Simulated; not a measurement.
# How long does r²SCAN take for GeSi2H4Se?

GeSi2H4Se (SMILES [SiH3][Se]1=[Si]=[GeH]1) has 8 atoms, and is taken here as neutral and with spin multiplicity 1. A run at the r²SCAN-D4/def2-SVP level (120 basis functions) took 2.1 s, on 2 threads of an Arm Neoverse V2. Every run below took under ten seconds.

Neighbour distances include: Ge–Se 2.59 Å, Si–Se 2.26 to 2.51 Å, Ge–Si 2.43 Å, Ge–H 1.63 Å. Single points, computed with an electronic-structure code. Hardware for each run: 2 threads of an Arm Neoverse V2.

| Method | Basis | Energy (hartree) | Wall time | Notes |
| --- | --- | --- | --- | --- |
| r²SCAN-D4 | def2-SVP (120 functions) | −5059.12982 | 2.1 s | no search from other starts |
| HF | STO-3G (58 functions) | −4998.81118 | 0.38 s |  |

No ratio is drawn from the two times, since the runs differ in settings.

The r²SCAN-D4/def2-SVP run was launched with `dft run input.yaml --threads 2 --pin off --max-ram 4350MiB --events-out events.jsonl --progress --plain --runs-dir runs`.

Times are wall-clock times, each measured once on a shared host, where other jobs can slow it. The times of the program are those of a development build of December 2026. Unless noted, its times include a search for a lower state from other starts. The results hold for the settings shown, and need not be converged.
